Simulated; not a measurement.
# Si2HO at 11 levels of theory: results, times and hardware

Si2HO has 4 atoms, and is taken here as neutral and with spin multiplicity 2. A run at the CCSD(T)/def2-SVP level (55 basis functions) took 49 s, on 1 thread of an Arm Neoverse V2.

Neighbour distances: Si–Si 2.29 Å, Si–O 1.53 Å, Si–H 1.50 Å. Single points, computed with an electronic-structure code. Hardware for each run: 1 thread of an Arm Neoverse V2.

| Method | Basis | Energy (hartree) | Correlation energy (hartree) | Dipole (D) | Wall time | Notes |
| --- | --- | --- | --- | --- | --- | --- |
| PBE | cc-pVDZ (55 functions) | −654.32032 | – | – | 14 s | unrestricted |
| revPBE | cc-pVDZ (55 functions) | −654.55425 | – | – | 15 s | unrestricted |
| r²SCAN | cc-pVDZ (55 functions) | −654.59940 | – | 3.06 | 33 s | unrestricted; also forces |
| HF | cc-pVDZ (55 functions) | −653.19666 | – | – | 4.0 s | unrestricted |
| B3LYP | cc-pVDZ (55 functions) | −654.72026 | – | – | 14 s | unrestricted |
| CAM-B3LYP | cc-pVDZ (55 functions) | −654.65915 | – | – | 13 s | unrestricted |
| PBE0 | cc-pVDZ (55 functions) | −654.36062 | – | 3.19 | 8.5 s | unrestricted; also forces |
| B2PLYP | cc-pVDZ (55 functions) | −654.37141 | – | – | 12 s | 11 frozen orbitals; unrestricted |
| RPA@PBE | cc-pVDZ (55 functions) | −653.72760 | −0.58146 | – | 17 s | 11 frozen orbitals; unrestricted |
| MRCISD+Q(9,9) | cc-pVDZ (55 functions) | −653.56538 | – | – | 22 s | frozen core; restricted open-shell |
| CCSD(T) | def2-SVP (55 functions) | −653.29988 | −0.39665 | – | 49 s | 11 frozen orbitals; restricted open-shell |

No ratio to PBE/cc-pVDZ is drawn for the higher levels, because of different settings or searches for a lower state. ⟨S²⟩ of the unrestricted determinant reaches 1.74, against 0.75 for a pure spin state. The T1 diagnostic reaches 0.053, so coupled cluster is less dependable here than usual.

The CCSD(T)/def2-SVP run was launched with `dft run in.yaml --threads 1 --pin off --events-out ev --progress --plain --max-ram 2393MiB`.

Each time is the wall time of a single run on a host shared with other jobs, which makes it rough. The times of the program are those of a development build of December 2026. Unless noted, its times include a search for a lower state from other starts. The results hold for the settings shown, and need not be converged.
